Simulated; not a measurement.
# GaH2SOBr at 2 levels of theory: results, times and hardware

GaH2SOBr has 6 atoms, and is taken here with a charge of −1 and with spin multiplicity 2. A run at the LC-ωPBE/aug-pcseg-2 level (260 basis functions) finished in 34 s, on 4 threads of an Intel Xeon Platinum 8175M (Skylake). Every run below took under a minute.

Neighbour distances include: Ga–Br 2.27 Å, Ga–S 2.19 Å, Ga–O 1.77 Å, S–H 1.34 Å. Single points, run with an electronic-structure code. Settings: unrestricted. Each one ran with 4 threads of an Intel Xeon Platinum 8175M (Skylake).
- RPBE-D3(BJ) (def2-mTZVP, 124 functions): 7.0 s; energy −4973.53204 hartree
- LC-ωPBE (aug-pcseg-2, 260 functions; also forces): 34 s; energy −4973.14554 hartree

No ratio is drawn from the two times, since the runs differ in settings.

The LC-ωPBE/aug-pcseg-2 run was launched with `dft run in.yaml --threads 4 --pin off --events-out ev --progress --plain --max-ram 10444MiB`.

Times are wall-clock times, each measured once on a host shared with other jobs, which makes it rough. The times of the program are those of a development build of December 2026. Unless noted, its times include a search for a lower state from other starts. The results hold for the settings shown, and need not be converged.
